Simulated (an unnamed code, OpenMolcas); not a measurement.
# The cost of calculations on MgSiH4O

MgSiH4O (SMILES [MgH][O][SiH3]) has 7 atoms, and is taken here as neutral and with spin multiplicity 1. A run at the CCSD(T)/def2-TZVPP level (161 basis functions) finished in the unnamed code, on 2 threads of an Arm Neoverse V1.

Neighbour distances: Si–O 1.61 Å, Mg–O 1.79 Å, Si–H 1.49 Å, Mg–H 1.69 Å. Single points, computed with OpenMolcas 26.06. Each one ran with 1 thread of an Arm Neoverse V1.

| Method | Basis | Energy (hartree) | Correlation energy (hartree) | HOMO–LUMO gap (eV) | Dipole (D) | Wall time | Notes |
| --- | --- | --- | --- | --- | --- | --- | --- |
| SVWN5 | def2-TZVP (124 functions) | −564.63200 | – | 4.87 | 1.57 | 48 s | also forces |
| HF | def2-SVP (70 functions) | −565.58422 | – | 12.46 | 1.27 | 4.8 s | also forces |
| B3LYP | 6-31+G* (70 functions) | −567.27430 | – | 6.57 | 1.45 | 24 s | also forces |
| PBE0 | def2-SVP (70 functions) | −566.72252 | – | 7.16 | 1.42 | 20 s | also forces |
| MP2 | jul-cc-pV(D+d)Z (102 functions) | −566.17063 | −0.35118 | – | – | 25 s | 7 frozen orbitals; also forces |
| CCSD(T) | ANO-S-VDZ (43 functions) | −565.96462 | −0.22636 | – | – | 6.6 s | 7 frozen orbitals; Cholesky decomposition |

On like hardware and at like settings, PBE0/def2-SVP took about 4.0 times as long as HF/def2-SVP. No ratio to HF/def2-SVP is drawn for B3LYP/6-31+G*, MP2/jul-cc-pV(D+d)Z or CCSD(T)/ANO-S-VDZ, since the runs differ in settings.

Neighbour distances: Si–O 1.61 Å, Mg–O 1.79 Å, Si–H 1.49 Å, Mg–H 1.69 Å. Single points, run with the unnamed code. Settings: def2-TZVPP (161 functions). Each one ran with 2 threads of an Arm Neoverse V1.

| Method | Energy (hartree) | Correlation energy (hartree) | Notes |
| --- | --- | --- | --- |
| PBE-D4 | −566.94526 | – |  |
| r²SCAN-D4 | −567.21896 | – |  |
| B3LYP-D4 | −567.36876 | – |  |
| CCSD(T) | −566.47650 | −0.61906 | 7 frozen orbitals |

The CCSD(T)/def2-TZVPP run was launched with `dft run in.yaml --threads 2 --pin off --events-out ev --progress --plain --max-ram 4352MiB`.

Each time is the wall time of a single run on a shared host, where other jobs can slow it. The unnamed code was a development build of December 2026. The results hold for the settings shown, and need not be converged.
